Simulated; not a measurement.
# C2Si at 8 levels of theory: results, times and hardware

C2Si has 3 atoms, and is taken here as neutral and with spin multiplicity 1. A run at the RPA@PBE/cc-pVTZ level (94 basis functions) needed 19 s, on 1 thread of an AMD EPYC 7R13 (Zen 3). Every run below took under a minute.

Neighbour distances: Si–C 1.73 to 1.77 Å. Single points, computed with an electronic-structure code. Settings: cc-pVTZ (94 functions); unrestricted. Hardware for each run: 1 thread of an AMD EPYC 7R13 (Zen 3).

| Method | Energy (hartree) | Correlation energy (hartree) | Wall time | Notes |
| --- | --- | --- | --- | --- |
| PBE | −365.11710 | – | 15 s |  |
| r²SCAN | −365.28357 | – | 39 s |  |
| HF | −364.38146 | – | 13 s |  |
| B3LYP | −365.36935 | – | 13 s |  |
| PBE0 | −365.12462 | – | 19 s |  |
| ωB97M-V | −365.29676 | – | 49 s |  |
| B2PLYP | −365.14956 | – | 31 s | 7 frozen orbitals |
| RPA@PBE | −364.93344 | −0.68824 | 19 s | 7 frozen orbitals |

No ratio to PBE is drawn for the higher levels, because of searches for a lower state. ⟨S²⟩ of the unrestricted determinant reaches 2.90, against 0.00 for a pure spin state.

The RPA@PBE run was launched with `dft run in.yaml --threads 1 --pin off --events-out ev --progress --plain --max-ram 4096MiB --backend cpu`.

Times are wall-clock times, each measured once on a host shared with other jobs, which makes it rough. The program was a development build of December 2026, and later builds may differ in speed. Unless noted, its times include a search for a lower state from other starts. The results hold for the settings shown, and need not be converged.
